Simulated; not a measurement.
# YbGa2: results and run times by method

The system is a crystal of composition YbGa2. A relaxation of cell and atoms at the r²SCAN level (6 atoms, 9×9×6 k mesh) finished in 42 s, on 8 threads of an Arm Neoverse V1.

Starting cell: 6 atoms, space group P6_3/mmc, edges of 4.498, 4.498 and 7.122 Å, angles of 90°, 90° and 120°, 20.80 Å³ per atom. Relaxations of cell and atoms, run with an electronic-structure code. Settings: a 9×9×6 k mesh; no spin polarisation.

| Method | Basis | Relaxed volume (Å³/atom) | Gap (eV) | Wall time | Hardware | Notes |
| --- | --- | --- | --- | --- | --- | --- |
| PBE | PAW, 420 eV | 20.73 | none | 6.1 s | 8 threads, AMD EPYC 9R45 (Zen 5) |  |
| PBEsol | PAW, 420 eV | 19.47 | none | 10 s | 8 threads, Intel Xeon 6975P-C (Granite Rapids) |  |
| r²SCAN | PAW, 500 eV | 20.10 | none | 42 s | 8 threads, Arm Neoverse V1 | also fields on a grid |

No ratio to PBE is drawn for r²SCAN, since the runs differ in hardware and settings.

The r²SCAN run was launched with `dft run input.yaml --threads 8 --pin off --max-ram 14336MiB --backend cpu --events-out ev --progress --plain --runs-dir out`.

Each time is the wall time of a single run on a shared host, where other jobs can slow it. The times of the program are those of a development build of December 2026. Results belong to these settings; their convergence is not shown here.
